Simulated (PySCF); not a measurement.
# CH4ClFOSi2 at 10 levels of theory: results, times and hardware

CH4ClFOSi2 (SMILES F[Si]1(Cl)CO[SiH2]1) has 10 atoms, and is taken here as neutral and with spin multiplicity 1. A run at the CCSD(T)/6-31G* level (104 basis functions) took 84 s in PySCF, on 1 thread of an Arm Neoverse V2.

Neighbour distances include: Si–Cl 2.04 Å, Si–Si 2.32 Å, Si–F 1.59 Å, Si–O 1.68 Å. Single points, run with PySCF 2.14.0. Each one ran with 1 thread of an Arm Neoverse V2.

| Method | Basis | Energy (hartree) | Correlation energy (hartree) | HOMO–LUMO gap (eV) | Dipole (D) | Wall time | Notes |
| --- | --- | --- | --- | --- | --- | --- | --- |
| BLYP | 6-31G* (104 functions) | −1254.74833 | – | 5.39 | 0.58 | 37 s |  |
| PBE | 6-31G* (104 functions) | −1254.09552 | – | 5.34 | 0.62 | 38 s |  |
| TPSS | 6-31G* (104 functions) | −1254.90276 | – | 5.69 | 0.59 | 70 s |  |
| r²SCAN | 6-31G* (104 functions) | −1254.63151 | – | 6.00 | 0.63 | 68 s |  |
| HF | 3-21G (74 functions) | −1245.51973 | – | 13.71 | 1.26 | 1.1 s |  |
| B3LYP | 6-31G* (104 functions) | −1254.86191 | – | 7.07 | 0.59 | 34 s |  |
| CAM-B3LYP | 6-31G* (104 functions) | −1254.76480 | – | 9.82 | 0.62 | 62 s |  |
| PBE0 | 6-31G* (104 functions) | −1254.20092 | – | 7.45 | 0.63 | 34 s |  |
| B2PLYP | 6-31G* (104 functions) | −1254.21512 | – | – | – | 34 s | 18 frozen orbitals |
| CCSD(T) | 6-31G* (104 functions) | −1252.74372 | −0.82278 | – | – | 84 s | 18 frozen orbitals |

On like hardware and at like settings, PBE0/6-31G* took about 0.90 times as long as PBE/6-31G*, B2PLYP/6-31G* about as long and CCSD(T)/6-31G* about 2.2 times. A ratio under one can come from fewer iterations or a quieter host.

The CCSD(T)/6-31G* run was launched with `OMP_NUM_THREADS=1 python run.py`.

Each time is the wall time of a single run on a shared host, where other jobs can slow it. Results belong to these settings; their convergence is not shown here.
